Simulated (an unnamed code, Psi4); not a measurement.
# CH3I: results and run times by method

CH3I (SMILES CI) has 5 atoms, and is taken here as neutral and with spin multiplicity 1. A run at the CCSD(T)/def2-TZVPPD level (147 basis functions) took 4.1 s in the unnamed code, on 4 threads of an Intel Xeon 6975P-C (Granite Rapids).

Neighbour distances: C–I 2.13 Å, C–H 1.09 Å. Single points, run with the unnamed code.

| Method | Basis | Energy (hartree) | Correlation energy (hartree) | Wall time | Hardware | Notes |
| --- | --- | --- | --- | --- | --- | --- |
| PBE | STO-3G (35 functions) | −6891.58076 | – | 1.9 s | 1 thread, Arm Neoverse V1 |  |
| SVWN5 | STO-3G (35 functions) | −6885.75824 | – | 1.1 s | 1 thread, Arm Neoverse V1 |  |
| r²SCAN | STO-3G (35 functions) | −6892.43679 | – | 4.8 s | 1 thread, Arm Neoverse V1 |  |
| HF | STO-3G (35 functions) | −6889.83896 | – | 0.34 s | 1 thread, Arm Neoverse V1 |  |
| HSE06 | STO-3G (35 functions) | −6891.97261 | – | 2.0 s | 1 thread, Arm Neoverse V1 |  |
| PBE0 | STO-3G (35 functions) | −6891.94984 | – | 1.7 s | 1 thread, Arm Neoverse V1 |  |
| ωB97M-V | STO-3G (35 functions) | −6892.37634 | – | 21 s | 1 thread, Arm Neoverse V1 |  |
| B2PLYP | STO-3G (35 functions) | −6891.69464 | – | 2.5 s | 1 thread, Arm Neoverse V1 | 19 frozen orbitals |
| MP2 | STO-3G (35 functions) | −6889.90407 | −0.06511 | 0.36 s | 1 thread, Arm Neoverse V1 | 19 frozen orbitals |
| RPA@PBE | STO-3G (35 functions) | −6889.97123 | −0.13457 | 2.3 s | 1 thread, Arm Neoverse V1 | 19 frozen orbitals |
| CCSD(T) | STO-3G (35 functions) | −6889.92605 | −0.08710 | 0.50 s | 1 thread, Arm Neoverse V1 | 19 frozen orbitals |
| CCSD(T) | def2-TZVPPD (147 functions) | −336.97894 | −0.68878 | 4.1 s | 4 threads, Intel Xeon 6975P-C (Granite Rapids) | 5 frozen orbitals; core potential |
| CCSDT | STO-3G (35 functions) | −6889.92614 | −0.08718 | 0.95 s | 1 thread, Arm Neoverse V1 | 19 frozen orbitals |
| CCSDT(Q) | STO-3G (35 functions) | −6889.92623 | −0.08728 | 1.4 s | 1 thread, Arm Neoverse V1 | 19 frozen orbitals |
| CCSDTQ | STO-3G (35 functions) | −6889.92625 | −0.08729 | 35 s | 1 thread, Arm Neoverse V1 | 19 frozen orbitals |
| full CI | STO-3G (35 functions) | −6889.92625 | – | 4.8 s | 1 thread, Arm Neoverse V1 | 19 frozen orbitals |

At the same numerical settings on the same kind of machine, B2PLYP/STO-3G took about 1.3 times as long as PBE/STO-3G, RPA@PBE/STO-3G about 1.2 times and full CI/STO-3G about 2.6 times. No ratio to PBE/STO-3G is drawn for some of the others, because of different hardware or settings or a very short run. CCSDTQ/STO-3G lies 0.20 millihartree below CCSD(T)/STO-3G.

Neighbour distances at the start: C–I 2.13 Å, C–H 1.08 Å. Geometry optimisations, computed with the unnamed code. Settings: def2-TZVPP; core potential.

| Method | Energy (hartree) | Correlation energy (hartree) | Dipole (D) | Wall time | Hardware | Notes |
| --- | --- | --- | --- | --- | --- | --- |
| PBE-D4 | −337.56442 | – | 1.66 | 15 s | 2 threads, Intel Xeon at 2.5 GHz (Skylake/Cascade Lake) |  |
| r²SCAN-D4 | −337.72270 | – | 1.78 | 23 s | 2 threads, Intel Xeon at 2.5 GHz (Skylake/Cascade Lake) |  |
| B3LYP-D4 | −337.73884 | – | 1.71 | 19 s | 2 threads, Intel Xeon at 2.5 GHz (Skylake/Cascade Lake) |  |
| B2PLYP | −337.42672 | – | – | 59 s | 2 threads, Intel Xeon at 2.5 GHz (Skylake/Cascade Lake) | 5 frozen orbitals |
| MP2 | −336.97141 | −0.68160 | – | 9.2 s | 2 threads, Arm Neoverse V2 | 5 frozen orbitals |
| CCSD(T) | −336.97539 | −0.68551 | – | 6.9 min | 4 threads, Intel Xeon at 2.5 GHz (Skylake/Cascade Lake) | 5 frozen orbitals |

No ratio to PBE-D4 is drawn for the higher levels, because of different hardware or settings or possibly different numbers of steps.

Another geometry was used too. Neighbour distances: C–I 2.14 Å, C–H 1.10 Å. Single points, computed with the unnamed code. Settings: core potential.

| Method | Basis | Energy (hartree) | Dipole (D) | Wall time | Hardware | Notes |
| --- | --- | --- | --- | --- | --- | --- |
| PBE-D4 | def2-TZVPP | −337.56437 | 1.64 | 0.95 s | 2 threads, AMD EPYC 7R13 (Zen 3) | also forces |
| ωB97M-V | def2-QZVPP | −337.58966 | 1.67 | 9.0 s | 1 × NVIDIA H100 + 2 threads, AMD EPYC 7R13 (Zen 3) | also forces |
| MP2 | def2-QZVPP | −337.15646 | – | 9.1 s | 1 × NVIDIA H100 + 2 threads, AMD EPYC 7R13 (Zen 3) |  |
| CCSD(T) | def2-TZVPP | −336.97514 | – | 8.4 s | 1 × NVIDIA H100 + 2 threads, AMD EPYC 7R13 (Zen 3) |  |

No ratio to PBE-D4/def2-TZVPP is drawn for ωB97M-V/def2-QZVPP, MP2/def2-QZVPP or CCSD(T)/def2-TZVPP, since the runs differ in hardware and settings.

Neighbour distances: C–I 2.13 Å, C–H 1.09 Å. Single points, computed with Psi4 1.11. Settings: def2-SVPD (79 functions); core potential.

| Method | Energy (hartree) | Correlation energy (hartree) | HOMO–LUMO gap (eV) | Dipole (D) | Notes |
| --- | --- | --- | --- | --- | --- |
| PBE | −337.50694 | – | 4.39 | 1.62 |  |
| r²SCAN | −337.66622 | – | 4.95 | 1.73 |  |
| HF | −336.23594 | – | 11.38 | 1.95 | also forces |
| HSE06 | −337.54352 | – | 5.63 | 1.69 | also forces |
| DSD-PBEP86 | −337.00268 | – | – | – | 5 frozen orbitals; density fitting for correlation |
| MP2 | −336.52138 | −0.28544 | – | – | 5 frozen orbitals |
| MP3 | −336.54342 | −0.30748 | – | – | 5 frozen orbitals |
| CCSD | −336.54664 | −0.31070 | – | – | 5 frozen orbitals |

No ratio to PBE is drawn for the higher levels, since the runs differ in hardware or settings. MP2 gives 92 % of the correlation energy of CCSD.

The CCSD(T)/def2-TZVPPD run was launched with `dft run in.yaml --threads 4 --pin off --events-out ev --progress --plain --max-ram 9574MiB`.

Each time is the wall time of a single run on a shared host, where other jobs can slow it. Other jobs may have used the GPU too. The times of the unnamed code are those of a development build of December 2026. Unless noted, its times include a search for a lower state from other starts. The results hold for the settings shown, and need not be converged.
